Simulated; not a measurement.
# C2H7FGaNO at 8 levels of theory: results, times and hardware

C2H7FGaNO has 13 atoms, and is taken here with a charge of +1 and with spin multiplicity 2. A run at the CCSD(T)/def2-TZVPP level (301 basis functions) needed 61 s, on one NVIDIA H100 GPU and 2 threads of an AMD EPYC 7R13 (Zen 3). Every run below took under five minutes.

Neighbour distances include: Ga–C 2.02 Å, C–F 1.40 Å, C–O 1.39 Å, C–N 1.42 to 1.45 Å. Single points, computed with an electronic-structure code. Settings: unrestricted. Each one ran with one NVIDIA H100 GPU and 2 threads of an AMD EPYC 7R13 (Zen 3).

| Method | Basis | Energy (hartree) | Correlation energy (hartree) | Wall time | Notes |
| --- | --- | --- | --- | --- | --- |
| PBE-D4 | def2-TZVPP (301 functions) | −2234.24912 | – | 15 s |  |
| r²SCAN-D4 | def2-TZVPP (301 functions) | −2234.70957 | – | 14 s |  |
| B3LYP-D4 | def2-TZVPP (301 functions) | −2234.93768 | – | 13 s |  |
| PBE0-D4 | def2-TZVPP (301 functions) | −2234.28884 | – | 14 s |  |
| ωB97M-V | def2-TZVPP (301 functions) | −2234.64851 | – | 22 s |  |
| B2PLYP | def2-TZVPP (301 functions) | −2234.27722 | – | 21 s | 14 frozen orbitals |
| MP2 | def2-QZVPP (584 functions) | −2233.20665 | −1.54892 | 20 s | 14 frozen orbitals |
| CCSD(T) | def2-TZVPP (301 functions) | −2232.91573 | −1.31248 | 61 s | 14 frozen orbitals |

No ratio to PBE-D4/def2-TZVPP is drawn for the higher levels, because of different settings or searches for a lower state.

The CCSD(T)/def2-TZVPP run was launched with `dft run in.yaml --threads 2 --pin off --events-out ev --progress --plain --max-ram 32768MiB --backend cuda --devices 0, --max-vram 18GiB`.

Times are wall-clock times, each measured once on a shared host, where other jobs can slow it. Other jobs may have used the GPU too. The program was a development build of December 2026, and later builds may differ in speed. Unless noted, its times include a search for a lower state from other starts. The results hold for the settings shown, and need not be converged.
